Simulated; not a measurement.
# C86H78 at 2 levels of theory: results, times and hardware

The system is a periodic cell of composition C86H78. A run at the HSE06 level (164 atoms, 1×1×1 k mesh) finished in 3.0 min, on one NVIDIA GB300 GPU and 8 threads of an Arm Neoverse V2. Every run below took under five minutes.

Cell: 164 atoms, edges of 20.800 Å, angles of 90°. Single point with forces, populations and analysis of states, computed with an electronic-structure code. Settings: plane waves to 420 eV with PAW; a 1×1×1 k mesh; no spin polarisation. HSE06 took 3.0 min on one NVIDIA GB300 GPU and 8 threads of an Arm Neoverse V2. Result: gap 4.82 eV, largest force 0.504 eV/Å.

The forces show that the atoms are well away from equilibrium.

Starting cell: 164 atoms, edges of 20.800 Å, angles of 90°. Its atoms' positions may differ from those above. Relaxation of the atoms, computed with an electronic-structure code. Further output: populations. Settings: plane waves to 420 eV with PAW; a 1×1×1 k mesh; no spin polarisation. PBEsol took 27 s on one NVIDIA GB300 GPU and 8 threads of an Arm Neoverse V2. Result: gap 3.95 eV.

The HSE06 run was launched with `dft run in.yaml --threads 8 --pin off --max-ram 118750MiB --runs-dir r --events-out ev --progress --plain --backend cuda --devices 0,`.

Times are wall-clock times, each measured once on a host shared with other jobs, which makes it rough. Other jobs may have used the GPU too. The times of the program are those of a development build of December 2026. Gaps lie between the cell's highest filled and lowest empty level on the k mesh. The results hold for the settings shown, and need not be converged.
